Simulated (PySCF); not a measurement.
# The cost of calculations on BHF3

BHF3 (SMILES FB(F)[FH+]) has 5 atoms, and is taken here with a charge of +1 and with spin multiplicity 1. A run at the B3LYP-D3(BJ)/def2-TZVP level (130 basis functions) took 3.2 s in PySCF, on 1 thread of an Arm Neoverse N1. Every run below took under ten seconds.

Neighbour distances: B–F 1.26 to 1.54 Å, F–H 0.96 Å. Single points, run with PySCF 2.14.0 (with in-house routines). Settings: def2-TZVP (130 functions); density fitting. Hardware for each run: 1 thread of an Arm Neoverse N1.

| Method | Energy (hartree) | HOMO–LUMO gap (eV) | Wall time |
| --- | --- | --- | --- |
| OPBE | −324.72179 | 9.71 | 6.5 s |
| PBE-D3(BJ) | −324.57841 | 9.53 | 5.9 s |
| r²SCAN-D3(BJ) | −324.76389 | 10.86 | 8.9 s |
| HF | −323.53145 | 21.75 | 1.0 s |
| B3LYP-D3(BJ) | −324.90604 | 11.99 | 3.2 s |
| HSE06 | −324.61063 | 12.00 | 7.5 s |
| PBE0-D3(BJ) | −324.58129 | 12.80 | 3.3 s |

On like hardware and at like settings, PBE0-D3(BJ) took about 0.56 times as long as PBE-D3(BJ). A ratio under one can come from fewer iterations or a quieter host. No ratio to PBE-D3(BJ) is drawn for r²SCAN-D3(BJ), since the runs differ in settings.

Times are wall-clock times, each measured once on a host shared with other jobs, which makes it rough. The results hold for the settings shown, and need not be converged.
